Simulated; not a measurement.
# How long does r²SCAN take for C5H7PSSi?

C5H7PSSi (SMILES [SiH3]c1cpcc(S)c1) has 15 atoms, and is taken here as neutral and with spin multiplicity 1. A run at the r²SCAN-D4/def2-SVP level (159 basis functions) took 8.4 s, on 2 threads of an Intel Xeon at 2.5 GHz (Skylake/Cascade Lake). Every run below took under ten seconds.

Neighbour distances include: C–S 1.78 Å, C–P 1.73 Å, Si–C 1.90 Å, C–C 1.38 to 1.39 Å. Single points, computed with an electronic-structure code. Hardware for each run: 2 threads of an Intel Xeon at 2.5 GHz (Skylake/Cascade Lake).
- r²SCAN-D4 (def2-SVP, 159 functions; no search from other starts): 8.4 s; energy −1223.10781 hartree, HOMO–LUMO gap 3.48 eV
- HF (STO-3G, 59 functions): 1.6 s; energy −1206.76998 hartree

No cost ratio is given, since the runs differ in settings.

The r²SCAN-D4/def2-SVP run was launched with `dft run input.yaml --threads 2 --pin off --max-ram 5220MiB --events-out events.jsonl --progress --plain --runs-dir runs`.

Each time is the wall time of a single run on a host shared with other jobs, which makes it rough. The program was a development build of December 2026, and later builds may differ in speed. Unless noted, its times include a search for a lower state from other starts. The results hold for the settings shown, and need not be converged.
